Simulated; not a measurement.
# C4H8CuN4: results and run times by method

C4H8CuN4 has 17 atoms, and is taken here with a charge of −1 and with spin multiplicity 3, which need not be its ground state. A run at the PBE0-D4/def2-TZVP level (341 basis functions) took 38 s, on 4 threads of an Arm Neoverse V2.

Neighbour distances include: Cu–N 2.15 Å, Cu–C 1.94 Å, C–N 1.18 to 1.47 Å, C–C 1.53 Å. Single points, computed with an electronic-structure code. Settings: def2-TZVP (341 functions); unrestricted; no search from other starts. Hardware for each run: 4 threads of an Arm Neoverse V2.
- BLYP-D4 (started from an earlier run): 14 s; energy −2016.90913 hartree
- PBE-D4 (started from an earlier run): 14 s; energy −2016.21207 hartree
- PBE0-D4: 38 s; energy −2016.20768 hartree

No ratio to PBE-D4 is drawn for PBE0-D4, since the runs differ in settings. The highest filled level lies above zero in at least one run, where the extra charge is then held only by the finite basis.

The PBE0-D4 run was launched with `dft run in.yaml --threads 4 --pin off --events-out ev --progress --plain --max-ram 6963MiB`.

Times are wall-clock times, each measured once on a host shared with other jobs, which makes it rough. The times of the program are those of a development build of December 2026. Results belong to these settings; their convergence is not shown here.
